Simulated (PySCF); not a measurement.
# What M06-L and TPSSh cost for CCeO3

CCeO3 has 5 atoms, and is taken here with a charge of +1 and with spin multiplicity 1. A run at the TPSSh level (89 basis functions) needed 5.1 s in PySCF, on 2 threads of an Arm Neoverse V1, building on an earlier run. Every run below took under ten seconds.

Neighbour distances: Ce–O 2.11 Å, Ce–C 2.63 Å, C–O 1.17 to 1.38 Å. Single points with forces, computed with PySCF 2.14.0. Settings: Ce lcecp-1-SVP with ECP47, O def2-SVP, C def2-SVP (89 functions); density fitting; one f electron in the core, outside the multiplicity; started from an earlier run. Hardware for each run: 2 threads of an Arm Neoverse V1.

| Method | Energy (hartree) | HOMO–LUMO gap (eV) | Wall time |
| --- | --- | --- | --- |
| M06-L | −295.63529 | 3.26 | 5.2 s |
| TPSSh | −295.66523 | 3.48 | 5.1 s |

No ratio is drawn from the two times, because of a start from an earlier run.

The TPSSh run was launched with `OMP_NUM_THREADS=2 python run.py`.

Times are wall-clock times, each measured once on a shared host, where other jobs can slow it. Results belong to these settings; their convergence is not shown here.
